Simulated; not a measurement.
C2H5GeLiO at 3 levels of theory: results, times and hardware

C2H5GeLiO has 10 atoms, and is taken here as neutral and with spin multiplicity 1. A run at the CCSD(T)/def2-SVP level (108 basis functions) took 14 s, on 2 threads of an Arm Neoverse V1. Every run below took under a minute.

Neighbour distances include: Ge–O 1.77 Å, Ge–C 2.15 Å, Li–Ge 3.00 Å, C–C 1.54 Å. Single points, computed with an electronic-structure code. Each run used 2 threads of an Arm Neoverse V1.

Method   Basis                       Energy (hartree)  Correlation energy (hartree)  HOMO–LUMO gap (eV)  Dipole (D)  Wall time  Notes
PBE0     def2-TZVPD (230 functions)  −2238.61761       –                             4.25                5.65        9.6 s      also forces
MP2      def2-TZVPP (230 functions)  −2237.30148       −0.87950                      –                   –           6.6 s      12 frozen orbitals
CCSD(T)  def2-SVP (108 functions)    −2236.73076       −0.75979                      –                   –           14 s       12 frozen orbitals

No ratio to PBE0/def2-TZVPD is drawn for MP2/def2-TZVPP or CCSD(T)/def2-SVP, since the runs differ in settings.

The CCSD(T)/def2-SVP run was launched with:
    dft run input.yaml --threads 2 --pin off --max-ram 4350MiB --events-out events.jsonl --progress --plain --runs-dir runs

Each time is the wall time of a single run on a shared host, where other jobs can slow it. The program was a development build of December 2026, and later builds may differ in speed. Unless noted, its times include a search for a lower state from other starts. Results belong to these settings; their convergence is not shown here.
